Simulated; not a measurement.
# Si2PH2F: results and run times by method

Si2PH2F (SMILES F[Si]#[PH][SiH]) has 6 atoms, and is taken here as neutral and with spin multiplicity 1. A run at the r²SCAN-D4/def2-SVP level (78 basis functions) needed 1.7 s, on 1 thread of an Intel Xeon at 2.7 GHz.

Neighbour distances: Si–P 2.19 to 2.22 Å, Si–F 1.64 Å, P–H 1.39 Å, Si–H 1.50 Å. Single points, computed with an electronic-structure code. Each run used 1 thread of an Intel Xeon at 2.7 GHz.

| Method | Basis | Energy (hartree) | HOMO–LUMO gap (eV) | Wall time | Notes |
| --- | --- | --- | --- | --- | --- |
| r²SCAN-D4 | def2-SVP (78 functions) | −1020.86509 | 2.25 | 1.7 s | no search from other starts |
| HF | STO-3G (34 functions) | −1007.23736 | – | 0.22 s |  |

No ratio is drawn from the two times, since the runs differ in settings.

The r²SCAN-D4/def2-SVP run was launched with `dft run input.yaml --threads 1 --pin off --max-ram 2610MiB --events-out events.jsonl --progress --plain --runs-dir runs`.

Each time is the wall time of a single run on a shared host, where other jobs can slow it. The times of the program are those of a development build of December 2026. Unless noted, its times include a search for a lower state from other starts. Results belong to these settings; their convergence is not shown here.
